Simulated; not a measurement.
# Ba4: results and run times by method

Ba4 has 4 atoms, and is taken here as neutral and with spin multiplicity 5, which need not be its ground state. A run at the RPA@PBE/def2-TZVP level (160 basis functions) finished in 17 s, on 4 threads of an Arm Neoverse V1, building on an earlier run. Every run below took under five minutes.

Neighbour distances: Ba–Ba 4.04 to 4.76 Å. Single points, run with an electronic-structure code. Settings: def2-TZVP (160 functions); unrestricted; no search from other starts; core potential; started from an earlier run. Each one ran with 4 threads of an Arm Neoverse V1.

| Method | Energy (hartree) | Correlation energy (hartree) | Wall time | Notes |
| --- | --- | --- | --- | --- |
| BLYP | −101.74166 | – | 23 s |  |
| PBE | −101.93920 | – | 18 s |  |
| B97M-V | −101.90447 | – | 1.7 min |  |
| r²SCAN | −101.88695 | – | 57 s |  |
| BHLYP | −101.50574 | – | 24 s |  |
| PBE0 | −101.84618 | – | 22 s |  |
| r²SCAN0 | −101.77765 | – | 62 s |  |
| MP2 | −100.99562 | −0.61298 | 6.0 s | no frozen orbitals |
| RPA@PBE | −101.43864 | −1.12383 | 17 s | no frozen orbitals |

No ratio to PBE is drawn for the higher levels, because of a start from an earlier run. ⟨S²⟩ of the unrestricted determinant reaches 7.22, against 6.00 for a pure spin state.

The RPA@PBE run was launched with `dft run in.yaml --threads 4 --pin off --events-out ev --progress --plain --max-ram 3916MiB`.

Each time is the wall time of a single run on a host shared with other jobs, which makes it rough. The times of the program are those of a development build of December 2026. Results belong to these settings; their convergence is not shown here.
